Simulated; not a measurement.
# Cd7Se7: results and run times by method

Cd7Se7 has 14 atoms, and is taken here with a charge of −1 and with spin multiplicity 2. A run at the B3LYP-D4/def2-TZVP level (616 basis functions) took 26 s, on one NVIDIA H100 GPU and 2 threads of an AMD EPYC 7R13 (Zen 3), building on an earlier run. Every run below took under five minutes.

Neighbour distances: Cd–Cd 3.24 to 3.48 Å, Cd–Se 2.42 to 2.67 Å. Single points, run with an electronic-structure code. Settings: def2-TZVP (616 functions); unrestricted; no search from other starts; density fitting; core potential. Each run used one NVIDIA H100 GPU and 2 threads of an AMD EPYC 7R13 (Zen 3).
- PBE-D4 (started from an earlier run): 21 s; energy −17983.48136 hartree
- B3LYP-D4 (started from an earlier run): 26 s; energy −17986.60035 hartree
- PBE0-D4: 30 s; energy −17983.94375 hartree
- ωB97M-V (also forces): 63 s; energy −17984.56819 hartree

No ratio to PBE-D4 is drawn for B3LYP-D4, PBE0-D4 or ωB97M-V, because of different settings or a start from an earlier run. A busy host probably lengthened the runs of PBE-D4, B3LYP-D4 and PBE0-D4.

The B3LYP-D4 run was launched with `dft run in.yaml --threads 2 --pin off --events-out ev --progress --plain --max-ram 32768MiB --backend cuda --devices 0, --max-vram 18GiB`.

Times are wall-clock times, each measured once on a shared host, where other jobs can slow it. Other jobs may have used the GPU too. The program was a development build of December 2026, and later builds may differ in speed. The results hold for the settings shown, and need not be converged.
